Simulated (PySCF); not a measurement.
C3H14Ge2OSi at 2 levels of theory: results, times and hardware

C3H14Ge2OSi (SMILES C[Si](C)(C)[O][GeH2][GeH3]) has 21 atoms, and is taken here as neutral and with spin multiplicity 1. An NMR calculation at the PBE0/pcSseg-1 level (244 basis functions) needed 49 s in PySCF, on 1 thread of an Arm Neoverse V2. Every run below took under a minute.

Neighbour distances include: Ge–Ge 2.43 Å, Ge–O 1.78 Å, Si–O 1.67 Å, Si–C 1.87 to 1.88 Å. NMR calculations, computed with PySCF 2.14.0 (with in-house routines). Settings: pcSseg-1 (244 functions); density fitting. Each one ran with 1 thread of an Arm Neoverse V2.

Method  Mean C shielding (ppm)  Mean H shielding (ppm)  HOMO–LUMO gap (eV)  Wall time  Notes
B97-2   181.9                   29.77                   7.33                46 s
PBE0    182.4                   29.65                   7.57                49 s       also field gradients

No ratio is drawn from the two times, since the runs differ in settings.

Each time is the wall time of a single run on a host shared with other jobs, which makes it rough. Results belong to these settings; their convergence is not shown here.
